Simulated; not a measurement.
# How long does r²SCAN take for Bi7Cl24?

The system is a supercell of composition Bi7Cl24 with a charge of −1 per cell. A run at the r²SCAN level (31 atoms, 2×2×2 k mesh) needed 2.5 min, on 4 threads of an Intel Xeon Platinum 8488C (Sapphire Rapids). Every run below took under ten minutes.

Starting cell: 31 atoms, edges of 10.937, 10.019 and 11.752 Å, angles of 59.7°, 52.3° and 68.1°, 28.23 Å³ per atom. Relaxation of the atoms, run with an electronic-structure code. Further output: populations and field gradients. Settings: plane waves to 420 eV with PAW; a 2×2×2 k mesh; spin-polarised. PBE took 5.9 min on 4 threads of an Intel Xeon Platinum 8488C (Sapphire Rapids). Result: gap 0.89 eV, net moment 2.00 μB.

Cell: 31 atoms, edges of 10.937, 10.019 and 11.752 Å, angles of 59.7°, 52.3° and 68.1°, 28.23 Å³ per atom. Its atoms' positions may differ from those above. Single point with forces, stress, populations, fields on a grid and field gradients, run with an electronic-structure code. Settings: plane waves to 500 eV with PAW; a 2×2×2 k mesh; spin-polarised. r²SCAN took 2.5 min on 4 threads of an Intel Xeon Platinum 8488C (Sapphire Rapids). Result: gap 1.40 eV, largest force 0.239 eV/Å, net moment 2.00 μB.

The r²SCAN run was launched with `dft run input.yaml --threads 4 --pin off --max-ram 8192MiB --backend cpu --events-out ev --progress --plain --runs-dir out`.

Times are wall-clock times, each measured once on a host shared with other jobs, which makes it rough. The program was a development build of December 2026, and later builds may differ in speed. With spin, its times can include a search for a lower state. Gaps lie between the cell's highest filled and lowest empty level on the k mesh. Results belong to these settings; their convergence is not shown here.
